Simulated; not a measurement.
# Timings for HfOCl: PBE, RPA@PBE and more

HfOCl has 3 atoms, and is taken here as neutral and with spin multiplicity 8, which need not be its ground state. A run at the RPA@PBE/def2-SVP level (64 basis functions) finished in 1.7 min, on 1 thread of an AMD EPYC 7R13 (Zen 3). Every run below took under five minutes.

Neighbour distances: Hf–Cl 2.35 Å, Hf–O 2.70 Å. Single points, run with an electronic-structure code. Settings: def2-SVP (64 functions); unrestricted; core potential. Each one ran with 1 thread of an AMD EPYC 7R13 (Zen 3).

| Method | Energy (hartree) | Correlation energy (hartree) | Dipole (D) | Wall time | Notes |
| --- | --- | --- | --- | --- | --- |
| PBE | −582.52466 | – | – | 82 s |  |
| r²SCAN | −582.73760 | – | 1.54 | 2.9 min | also forces |
| HF | −581.30952 | – | – | 19 s |  |
| B3LYP | −582.79915 | – | – | 63 s |  |
| PBE0 | −582.53739 | – | 2.02 | 32 s | also forces |
| ωB97X-V | −582.62285 | – | – | 83 s |  |
| B2PLYP | −582.38399 | – | – | 65 s | 10 frozen orbitals |
| RPA@PBE | −581.79301 | −0.54568 | – | 1.7 min | 10 frozen orbitals |

No ratio to PBE is drawn for the higher levels, because of different settings or searches for a lower state.

The RPA@PBE run was launched with `dft run in.yaml --threads 1 --pin off --events-out ev --progress --plain --max-ram 4096MiB --backend cpu`.

Times are wall-clock times, each measured once on a shared host, where other jobs can slow it. The times of the program are those of a development build of December 2026. Unless noted, its times include a search for a lower state from other starts. Results belong to these settings; their convergence is not shown here.
